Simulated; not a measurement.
# The cost of calculations on Tl2SiF6

The system is a crystal of composition Tl2SiF6. A relaxation of cell and atoms at the r²SCAN+rVV10 level (9 atoms, 6×6×6 k mesh) finished in 18 s, on 4 threads of an AMD EPYC 9R45 (Zen 5). Every run below took under five minutes.

Starting cell: 9 atoms, space group P-31m, edges of 5.973, 5.973 and 4.917 Å, angles of 90°, 90° and 120°, 16.88 Å³ per atom. Relaxation of cell and atoms, run with an electronic-structure code. Settings: plane waves to 500 eV with PAW; a 6×6×6 k mesh; no spin polarisation. r²SCAN+rVV10 took 18 s on 4 threads of an AMD EPYC 9R45 (Zen 5). Result: relaxed volume 16.50 Å³/atom, gap 3.75 eV.

Starting cell: 9 atoms, space group P-31m, edges of 5.628, 5.628 and 5.267 Å, angles of 90°, 90° and 120°, 16.05 Å³ per atom. Relaxation of cell and atoms, computed with an electronic-structure code. Settings: plane waves to 420 eV with PAW; a 6×6×4 k mesh; no spin polarisation. PBE took 2.2 min on 1 thread of an Arm Neoverse V1. Result: relaxed volume 18.03 Å³/atom, gap 3.56 eV.

The r²SCAN+rVV10 run was launched with `dft run input.yaml --threads 4 --pin off --max-ram 4608MiB --backend cpu --events-out ev --progress --plain --runs-dir out`.

Times are wall-clock times, each measured once on a host shared with other jobs, which makes it rough. The program was a development build of December 2026, and later builds may differ in speed. Gaps are read on the k mesh, which can miss the band edges. Results belong to these settings; their convergence is not shown here.
